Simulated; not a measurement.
# The cost of calculations on C2H4NaSn

C2H4NaSn (SMILES [CH2]1[CH]2[Sn][NaH]12) has 8 atoms, and is taken here as neutral and with spin multiplicity 2. A run at the r²SCAN-D4/def2-SVP level (89 basis functions) took 5.7 s, on 2 threads of an Arm Neoverse V1. Every run below took under ten seconds.

Neighbour distances include: Na–Sn 3.22 Å, Sn–C 2.17 Å, Na–C 2.60 to 2.80 Å, C–C 1.34 Å. Single points, run with an electronic-structure code. Settings: unrestricted. Each one ran with 2 threads of an Arm Neoverse V1.

| Method | Basis | Energy (hartree) | Wall time | Notes |
| --- | --- | --- | --- | --- |
| r²SCAN-D4 | def2-SVP (89 functions) | −454.96748 | 5.7 s | no search from other starts; core potential |
| HF | STO-3G (50 functions) | −6200.07932 | 3.6 s |  |

No ratio is drawn from the two times, since the runs differ in settings. ⟨S²⟩ of the unrestricted determinant reaches 1.03, against 0.75 for a pure spin state.

The r²SCAN-D4/def2-SVP run was launched with `dft run input.yaml --threads 2 --pin off --max-ram 4350MiB --events-out events.jsonl --progress --plain --runs-dir runs`.

Each time is the wall time of a single run on a shared host, where other jobs can slow it. The program was a development build of December 2026, and later builds may differ in speed. Unless noted, its times include a search for a lower state from other starts. Results belong to these settings; their convergence is not shown here.
